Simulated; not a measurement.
# Timings for BN2H4F: r²SCAN, CCSD(T) and more

BN2H4F (SMILES NNBF) has 8 atoms, and is taken here as neutral and with spin multiplicity 1. A run at the CCSD(T)/def2-TZVP level (148 basis functions) needed 46 s, on 1 thread of an Arm Neoverse V2. Every run below took under a minute.

Neighbour distances include: B–F 1.34 Å, N–N 1.42 Å, B–N 1.38 Å, N–H 1.01 to 1.02 Å. Single points, computed with an electronic-structure code. Each run used 1 thread of an Arm Neoverse V2.

| Method | Basis | Energy (hartree) | Wall time | Notes |
| --- | --- | --- | --- | --- |
| r²SCAN-D4 | def2-SVP (76 functions) | −236.35366 | 1.8 s | no search from other starts |
| HF | STO-3G (24 functions) | −232.27220 | 0.10 s |  |

No ratio is drawn from the two times, since the runs differ in settings.

Another geometry was used too. Neighbour distances include: B–F 1.34 Å, N–N 1.43 Å, B–N 1.40 Å, N–H 1.01 to 1.02 Å. Single point, computed with an electronic-structure code. Settings: def2-TZVP (148 functions). CCSD(T) (4 frozen orbitals) took 46 s on 1 thread of an Arm Neoverse V2. Result: energy −236.32287 hartree, correlation energy −0.81171 hartree.

The CCSD(T)/def2-TZVP run was launched with `dft run input.yaml --threads 1 --pin off --max-ram 2610MiB --events-out events.jsonl --progress --plain --runs-dir runs`.

Each time is the wall time of a single run on a host shared with other jobs, which makes it rough. The program was a development build of December 2026, and later builds may differ in speed. Unless noted, its times include a search for a lower state from other starts. Results belong to these settings; their convergence is not shown here.
